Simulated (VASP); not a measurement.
# PtAl12: results and run times by method

The system is a slab of composition PtAl12. A run at the r²SCAN level (13 atoms, 6×6×1 k mesh) took 52 min in VASP, with 1 MPI rank on a virtual AMD Turin.

Cell: 13 atoms, edges of 5.728, 5.728 and 16.677 Å, angles of 90°, 90° and 60°. Single point with forces and stress, run with VASP 6.6.1. Settings: plane waves to 520 eV with PAW (Al, Pt); a 3×3×1 k mesh; no spin polarisation. PBE took 1.9 min with 1 MPI rank on an Intel Xeon 6975P-C (Granite Rapids). Result: no gap, largest force 0.170 eV/Å.

Another structure of this composition: 13 atoms, edges of 5.634, 5.634 and 20.032 Å, angles of 90°, 90° and 120°. Single point with forces and stress, computed with VASP 6.6.1. Settings: plane waves to 440 eV with PAW (Al, Pt); a 6×6×1 k mesh; no spin polarisation. r²SCAN took 52 min with 1 MPI rank on a virtual AMD Turin. Result: no gap, largest force 1.276 eV/Å.

The forces show that the atoms are well away from equilibrium. The time of r²SCAN includes a first step with PBE, which took 12 min. A busy host probably lengthened the run of r²SCAN.

Each step of the r²SCAN run was launched with `mpirun -np 1 vasp_std > vasp.out`.

Each time is the wall time of a single run on a host shared with other jobs, which makes it rough. The results hold for the settings shown, and need not be converged.
